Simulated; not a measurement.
# How long does r²SCAN take for GaAlBSiH4Cl?

GaAlBSiH4Cl has 9 atoms, and is taken here as neutral and with spin multiplicity 1. A run at the r²SCAN-D4/def2-SVP level (120 basis functions) took 2.6 s, on 2 threads of an Intel Xeon Platinum 8375C (Ice Lake).

Neighbour distances include: Ga–Cl 2.42 Å, Ga–Al 2.95 Å, Al–Cl 2.31 Å, Al–Si 2.73 Å. Single points, computed with an electronic-structure code. Each run used 2 threads of an Intel Xeon Platinum 8375C (Ice Lake).
- r²SCAN-D4 (def2-SVP, 120 functions; no search from other starts): 2.6 s; energy −2943.50269 hartree, HOMO–LUMO gap 2.02 eV
- HF (STO-3G, 54 functions): 2.7 s; energy −2906.59694 hartree

No ratio is drawn from the two times, since the runs differ in settings.

The r²SCAN-D4/def2-SVP run was launched with `dft run input.yaml --threads 2 --pin off --max-ram 4350MiB --events-out events.jsonl --progress --plain --runs-dir runs`.

Each time is the wall time of a single run on a host shared with other jobs, which makes it rough. The times of the program are those of a development build of December 2026. Unless noted, its times include a search for a lower state from other starts. Results belong to these settings; their convergence is not shown here.
